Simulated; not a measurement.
# CH4AlClFSb at 11 levels of theory: results, times and hardware

CH4AlClFSb has 9 atoms, and is taken here as neutral and with spin multiplicity 1. A run at the CCSD(T)/def2-TZVPP level (252 basis functions) needed 63 s, on 4 threads of an AMD EPYC 9R05. Every run below took under five minutes.

Neighbour distances include: Al–Sb 2.63 Å, Al–Cl 2.49 Å, C–Cl 1.85 Å, Al–F 1.65 Å. Single points, computed with an electronic-structure code. Settings: core potential. Each one ran with 4 threads of an AMD EPYC 9R05.

| Method | Basis | Energy (hartree) | Correlation energy (hartree) | HOMO–LUMO gap (eV) | Dipole (D) | Wall time | Notes |
| --- | --- | --- | --- | --- | --- | --- | --- |
| LDA | def2-TZVPP (252 functions) | −1079.48993 | – | 4.39 | – | 0.55 s |  |
| revPBE-D4 | def2-TZVPP (252 functions) | −1083.29279 | – | 4.46 | – | 0.75 s |  |
| B97M-V | def2-TZVPP (252 functions) | −1083.19519 | – | 4.84 | – | 2.8 s |  |
| r²SCAN-D4 | def2-TZVPP (252 functions) | −1083.38605 | – | 4.93 | 2.27 | 1.6 s | also forces |
| HSE06-D4 | def2-TZVPP (252 functions) | −1082.99150 | – | 5.54 | – | 1.4 s |  |
| PBE0-D4 | def2-TZVPP (252 functions) | −1083.01395 | – | 6.29 | – | 1.2 s |  |
| r²SCAN0-D4 | def2-TZVPP (252 functions) | −1083.32990 | – | 6.59 | – | 1.9 s |  |
| PBE-QIDH | def2-TZVPP (252 functions) | −1082.61880 | – | – | – | 2.1 s | 16 frozen orbitals |
| MP2 | def2-QZVPP (456 functions) | −1081.85320 | −1.34430 | – | – | 7.5 s | 16 frozen orbitals |
| RPA@PBE | def2-TZVPP (252 functions) | −1082.02679 | −1.61350 | – | – | 2.1 s | 16 frozen orbitals |
| CCSD(T) | def2-TZVPP (252 functions) | −1081.59281 | −1.11214 | – | – | 63 s | 16 frozen orbitals |

With matching settings and hardware, PBE-QIDH/def2-TZVPP took about 0.77 times as long as B97M-V/def2-TZVPP, RPA@PBE/def2-TZVPP about 0.77 times and CCSD(T)/def2-TZVPP about 22 times. A ratio under one can come from fewer iterations or a quieter host. No ratio to B97M-V/def2-TZVPP is drawn for MP2/def2-QZVPP, since the runs differ in settings.

The CCSD(T)/def2-TZVPP run was launched with `dft run in.yaml --threads 4 --pin off --events-out ev --progress --plain --max-ram 10444MiB`.

Times are wall-clock times, each measured once on a shared host, where other jobs can slow it. The times of the program are those of a development build of December 2026. Unless noted, its times include a search for a lower state from other starts. The results hold for the settings shown, and need not be converged.
